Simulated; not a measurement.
# C5H5BrF2 at 3 levels of theory: results, times and hardware

C5H5BrF2 (SMILES C=CC(=CBr)C(F)F) has 13 atoms, and is taken here as neutral and with spin multiplicity 1. A run at the CCSD(T)/def2-SVP level (155 basis functions) took 52 s, on 4 threads of an Arm Neoverse V2. Every run below took under a minute.

Neighbour distances: C–Br 1.88 Å, C–F 1.37 Å, C–C 1.35 to 1.52 Å, C–H 1.10 to 1.12 Å. Single points, computed with an electronic-structure code. Hardware for each run: 4 threads of an Arm Neoverse V2.
- MP2 (def2-TZVPP, 335 functions; 16 frozen orbitals): 11 s; energy −2965.22837 hartree, correlation energy −1.57514 hartree
- CCSD(T) (def2-SVP, 155 functions; 16 frozen orbitals): 52 s; energy −2964.22061 hartree, correlation energy −1.34559 hartree

No cost ratio is given, since the runs differ in settings.

Another geometry was used too. Neighbour distances: C–Br 1.87 Å, C–F 1.35 to 1.36 Å, C–C 1.33 to 1.51 Å, C–H 1.08 to 1.10 Å. Single point, run with an electronic-structure code. Settings: def2-SVP (155 functions); no search from other starts. r²SCAN-D4 took 1.9 s on 4 threads of an Arm Neoverse V2. Result: energy −2966.52359 hartree.

The CCSD(T)/def2-SVP run was launched with `dft run input.yaml --threads 4 --pin off --max-ram 7830MiB --events-out events.jsonl --progress --plain --runs-dir runs`.

Times are wall-clock times, each measured once on a host shared with other jobs, which makes it rough. The program was a development build of December 2026, and later builds may differ in speed. Unless noted, its times include a search for a lower state from other starts. The results hold for the settings shown, and need not be converged.
